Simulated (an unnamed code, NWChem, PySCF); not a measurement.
# Timings for C4H3F3: LDA, CCSD(T) and more

C4H3F3 (SMILES CC#CC(F)(F)F) has 10 atoms, and is taken here as neutral and with spin multiplicity 1. A run at the CCSD(T)/def2-TZVPP level (259 basis functions) finished in 5.6 min in the unnamed code, on 4 threads of an Arm Neoverse V2.

Neighbour distances: C–F 1.34 Å, C–C 1.20 to 1.45 Å, C–H 1.09 Å. Single points, computed with the unnamed code. Each one ran with 4 threads of an Arm Neoverse V2.

| Method | Basis | Energy (hartree) | Correlation energy (hartree) | HOMO–LUMO gap (eV) | Dipole (D) | Wall time | Notes |
| --- | --- | --- | --- | --- | --- | --- | --- |
| LDA | def2-TZVPP (259 functions) | −450.58477 | – | 6.36 | – | 1.2 s |  |
| BLYP-D4 | def2-TZVPP (259 functions) | −453.82863 | – | 6.42 | – | 1.9 s |  |
| B97M-V | def2-TZVPP (259 functions) | −453.79288 | – | 7.08 | – | 9.0 s |  |
| r²SCAN-D4 | def2-TZVPP (259 functions) | −453.68402 | – | 6.95 | 3.54 | 4.7 s | also forces |
| CAM-B3LYP-D4 | def2-TZVPP (259 functions) | −453.75165 | – | 11.32 | – | 3.3 s |  |
| HSE06-D4 | def2-TZVPP (259 functions) | −453.40862 | – | 7.98 | – | 3.0 s |  |
| PBE0-D4 | def2-TZVPP (259 functions) | −453.42928 | – | 8.77 | – | 2.7 s |  |
| PBE-QIDH | def2-TZVPP (259 functions) | −453.36203 | – | – | – | 6.0 s | 7 frozen orbitals |
| MP2 | def2-QZVPP (489 functions) | −453.17062 | −1.47814 | – | – | 23 s | 7 frozen orbitals |
| RPA@PBE | def2-TZVPP (259 functions) | −453.68059 | −2.08784 | – | – | 6.0 s | 7 frozen orbitals |
| CCSD(T) | def2-TZVPP (259 functions) | −453.10936 | −1.43596 | – | – | 5.6 min | 7 frozen orbitals |

With matching settings and hardware, PBE-QIDH/def2-TZVPP took about 4.8 times as long as LDA/def2-TZVPP, RPA@PBE/def2-TZVPP about 4.8 times and CCSD(T)/def2-TZVPP about 270 times. No ratio to LDA/def2-TZVPP is drawn for r²SCAN-D4/def2-TZVPP or MP2/def2-QZVPP, since the runs differ in settings.

Neighbour distances: C–F 1.34 Å, C–C 1.20 to 1.45 Å, C–H 1.09 Å. TDDFT calculations with polarisability, run with PySCF 2.14.0 (with in-house routines). Settings: def2-SVPD (173 functions); density fitting. Each run used 1 thread of an Arm Neoverse V1.

| Method | Lowest singlet excitation (eV) | HOMO–LUMO gap (eV) | Notes |
| --- | --- | --- | --- |
| B97-D | 6.44 | 6.44 | 3 singlets and 2 triplets |
| PBE0 | 6.46 | 8.72 | 6 singlets and 2 triplets; also fields on a grid |

Neighbour distances: C–F 1.34 Å, C–C 1.20 to 1.45 Å, C–H 1.09 Å. Single points, run with NWChem 7.3.0. Each run used 1 thread of an Intel Xeon 6975P-C (Granite Rapids).

| Method | Basis | Energy (hartree) | HOMO–LUMO gap (eV) | Dipole (D) | Notes |
| --- | --- | --- | --- | --- | --- |
| HF | 3-21G (69 functions) | −449.03024 | 16.22 | 4.15 | also forces |
| B3LYP | 6-31G* (111 functions) | −453.68743 | 8.40 | 3.23 | Cartesian functions; also forces |
| B2PLYP | 3-21G (69 functions) | −450.73447 | – | – | 7 frozen orbitals |

No ratio to HF/3-21G is drawn for B3LYP/6-31G* or B2PLYP/3-21G, since the runs differ in settings.

The CCSD(T)/def2-TZVPP run was launched with `dft run in.yaml --threads 4 --pin off --events-out ev --progress --plain --max-ram 10444MiB`.

Each time is the wall time of a single run on a host shared with other jobs, which makes it rough. The times of the unnamed code are those of a development build of December 2026. Unless noted, its times include a search for a lower state from other starts. Results belong to these settings; their convergence is not shown here.
